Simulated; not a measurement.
The cost of calculations on MoH4O4

MoH4O4 has 9 atoms, and is taken here with a charge of +1 and with spin multiplicity 2. A run at the CCSD(T)/def2-SVP level (107 basis functions) took 49 s, on 4 threads of an Intel Xeon Platinum 8259CL (Cascade Lake), building on an earlier run. Every run below took under a minute.

Neighbour distances: Mo–O 1.88 to 1.92 Å, O–H 0.97 Å. Single points, computed with an electronic-structure code. Settings: unrestricted; no search from other starts; core potential. Each one ran with 4 threads of an Intel Xeon Platinum 8259CL (Cascade Lake).

Method     Basis                      Energy (hartree)  Correlation energy (hartree)  Wall time  Notes
PBE-D4     def2-TZVP (188 functions)  −371.22300        –                             4.2 s      started from an earlier run
r²SCAN-D4  def2-TZVP (188 functions)  −371.38486        –                             7.0 s      started from an earlier run
PBE0-D4    def2-TZVP (188 functions)  −371.13934        –                             11 s
CCSD(T)    def2-SVP (107 functions)   −369.99772        −1.17398                      49 s       4 frozen orbitals; started from an earlier run

No ratio to PBE-D4/def2-TZVP is drawn for r²SCAN-D4/def2-TZVP, PBE0-D4/def2-TZVP or CCSD(T)/def2-SVP, because of different settings or a start from an earlier run.

The CCSD(T)/def2-SVP run was launched with:
    dft run in.yaml --threads 4 --pin off --events-out ev --progress --plain --max-ram 4787MiB

Each time is the wall time of a single run on a host shared with other jobs, which makes it rough. The times of the program are those of a development build of December 2026. Results belong to these settings; their convergence is not shown here.
